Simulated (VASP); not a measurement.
# The cost of calculations on FePb2O4

The system is a crystal of composition FePb2O4. A run at the r²SCAN level (7 atoms, 6×6×8 k mesh) took 36 min in VASP, with 1 MPI rank on an Intel Xeon.

Cell: 7 atoms, space group P-42m, edges of 5.918, 5.918 and 3.664 Å, angles of 90°, 18.33 Å³ per atom. Single points with forces, stress and populations, run with VASP 6.6.1. Settings: a 6×6×8 k mesh; spin-polarised. Each one ran with 1 MPI rank on an Intel Xeon.
- PBE (plane waves to 520 eV with PAW (Fe, O, Pb_d)): 8.4 min; no gap, pressure 0.3 GPa, largest force 0.151 eV/Å, net moment 3.97 μB
- r²SCAN (plane waves to 660 eV with PAW (Fe, O, Pb_d)): 36 min; no gap, pressure −2.2 GPa, largest force 0.131 eV/Å, net moment 4.00 μB

No cost ratio is given, since the runs differ in settings. The time of r²SCAN includes a first step with PBE, which took 12 min.

Each step of the r²SCAN run was launched with `mpirun -np 1 vasp_std > vasp.out`.

Each time is the wall time of a single run on a host shared with other jobs, which makes it rough. The results hold for the settings shown, and need not be converged.
